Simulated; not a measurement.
# What PBE and CCSD(T) cost for CH7ClSiSn

CH7ClSiSn (SMILES [SiH3][CH2][SnH2][Cl]) has 11 atoms, and is taken here as neutral and with spin multiplicity 1. A run at the CCSD(T)/def2-TZVPP level (263 basis functions) needed 4.2 min, on 4 threads of an Arm Neoverse V1.

Neighbour distances include: Sn–Cl 2.34 Å, Sn–C 2.13 Å, Si–C 1.87 Å, Sn–H 1.70 Å. Single points, computed with an electronic-structure code. Settings: core potential. Each run used 4 threads of an Arm Neoverse V1.

| Method | Basis | Energy (hartree) | Correlation energy (hartree) | HOMO–LUMO gap (eV) | Dipole (D) | Wall time | Notes |
| --- | --- | --- | --- | --- | --- | --- | --- |
| PBE-D4 | def2-TZVPP (263 functions) | −1005.97481 | – | 5.59 | 2.79 | 3.1 s | also forces |
| r²SCAN-D4 | def2-TZVPP (263 functions) | −1006.37797 | – | 6.22 | 2.91 | 6.5 s | also forces |
| B3LYP-D4 | def2-TZVPP (263 functions) | −1006.51209 | – | 7.20 | 2.89 | 6.5 s | also forces |
| PBE0-D4 | def2-TZVPP (263 functions) | −1006.06518 | – | 7.70 | – | 4.2 s |  |
| ωB97X-V | def2-TZVPP (263 functions) | −1006.24001 | – | 11.92 | – | 11 s |  |
| B2PLYP | def2-TZVPP (263 functions) | −1005.87367 | – | – | – | 7.5 s | 15 frozen orbitals |
| MP2 | def2-QZVPP (489 functions) | −1004.90970 | −1.08034 | – | – | 27 s | 15 frozen orbitals |
| CCSD(T) | def2-TZVPP (263 functions) | −1004.71277 | −0.90948 | – | – | 4.2 min | 15 frozen orbitals |

At the same numerical settings on the same kind of machine, r²SCAN-D4/def2-TZVPP took about 2.1 times as long as PBE-D4/def2-TZVPP, and B3LYP-D4/def2-TZVPP about 2.1 times. No ratio to PBE-D4/def2-TZVPP is drawn for the other higher levels, since the runs differ in settings.

The CCSD(T)/def2-TZVPP run was launched with `dft run in.yaml --threads 4 --pin off --events-out ev --progress --plain --max-ram 10444MiB`.

Times are wall-clock times, each measured once on a shared host, where other jobs can slow it. The times of the program are those of a development build of December 2026. Unless noted, its times include a search for a lower state from other starts. The results hold for the settings shown, and need not be converged.
